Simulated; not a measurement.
# CCl3F at 3 levels of theory: results, times and hardware

CCl3F has 5 atoms, and is taken here as neutral and with spin multiplicity 1. A run at the MP2/def2-TZVPP level (188 basis functions) finished in 15 s, on 1 thread of an Arm Neoverse V1. Every run below took under a minute.

Neighbour distances: Cl–Cl 2.52 Å, C–Cl 1.65 to 1.70 Å, C–F 1.31 Å. Single points, computed with an electronic-structure code. Each one ran with 1 thread of an Arm Neoverse V1.

| Method | Basis | Energy (hartree) | Correlation energy (hartree) | HOMO–LUMO gap (eV) | Dipole (D) | Wall time | Notes |
| --- | --- | --- | --- | --- | --- | --- | --- |
| PBE0 | def2-TZVPD (215 functions) | −1517.95043 | – | 3.17 | 6.31 | 14 s | also forces |
| MP2 | def2-TZVPP (188 functions) | −1516.74422 | −1.00844 | – | – | 15 s | 17 frozen orbitals |

No cost ratio is given, since the runs differ in settings.

Another geometry was used too. Neighbour distances: Cl–Cl 2.33 Å, C–Cl 1.64 to 1.71 Å, C–F 1.34 Å. Single point, run with an electronic-structure code. Settings: def2-SVP (82 functions); no search from other starts. r²SCAN-D4 took 2.5 s on 1 thread of an Arm Neoverse V1. Result: energy −1517.74498 hartree.

The MP2/def2-TZVPP run was launched with `dft run input.yaml --threads 1 --pin off --max-ram 2610MiB --events-out events.jsonl --progress --plain --runs-dir runs`.

Times are wall-clock times, each measured once on a shared host, where other jobs can slow it. The times of the program are those of a development build of December 2026. Unless noted, its times include a search for a lower state from other starts. Results belong to these settings; their convergence is not shown here.
